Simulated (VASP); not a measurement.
Al5Si3C3N5: results and run times by method

The system is a periodic cell of composition Al5Si3C3N5. A run at the HSE06 level (96 atoms, 1×1×1 k mesh) needed 9.7 min in VASP, on one NVIDIA H100 GPU and 1 MPI rank on an Intel Xeon Platinum 8481C (Sapphire Rapids).

Cell: 96 atoms, space group P1, edges of 9.346, 10.762 and 10.032 Å, angles of 90°, 10.51 Å³ per atom. Single points with forces and stress, run with VASP 6.6.1. Settings: plane waves to 520 eV with PAW (Al, C, N, Si); no spin polarisation.

Method  k mesh         Gap (eV)  Pressure (GPa)  Largest force (eV/Å)  Wall time  Hardware                                                                   Notes
PBEsol  1×1×1 shifted  2.19      0.1             0.050                 30 min     1 MPI rank, Intel Xeon Platinum 8488C (Sapphire Rapids)                    symmetry off
HSE06   1×1×1          3.12      −2.1            0.315                 9.7 min    1 × NVIDIA H100 + 1 MPI rank, Intel Xeon Platinum 8481C (Sapphire Rapids)  PRECFOCK = Fast

No cost ratio is given, since the runs differ in hardware and settings. The time of HSE06 includes a first step with PBE, which took 99 s.

Each step of the HSE06 run was launched with:
    mpirun -np 1 vasp_gam > vasp.out

Each time is the wall time of a single run on a shared host, where other jobs can slow it. Other jobs may have used the GPU too. Gaps are read on the k mesh, which can miss the band edges. Results belong to these settings; their convergence is not shown here.
